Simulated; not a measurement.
W6Te12: results and run times by method

The system is a slab of composition W6Te12. A run at the r²SCAN level (18 atoms, 12×7×1 k mesh) took 70 s, on 8 threads of an Intel Xeon Platinum 8488C (Sapphire Rapids).

Cell: 18 atoms, edges of 3.477, 6.249 and 33.159 Å, angles of 90°. Single points, computed with an electronic-structure code. Settings: a 12×7×1 k mesh. Hardware for each run: 8 threads of an Intel Xeon Platinum 8488C (Sapphire Rapids).

Method   Basis                           Gap (eV)  Wall time  Notes
LDA      PAW, 420 eV                     none      37 s       no spin polarisation
PBE+SOC  fully relativistic PAW, 420 eV  none      11 min     noncollinear spin; also fields on a grid
r²SCAN   PAW, 500 eV                     none      70 s       no spin polarisation

No ratio to PBE+SOC is drawn for r²SCAN, since the runs differ in settings.

The r²SCAN run was launched with:
    dft run input.yaml --threads 8 --pin off --max-ram 23552MiB --backend cpu --events-out ev --progress --plain --runs-dir out

Each time is the wall time of a single run on a host shared with other jobs, which makes it rough. The times of the program are those of a development build of December 2026. With spin, its times can include a search for a lower state. Results belong to these settings; their convergence is not shown here.
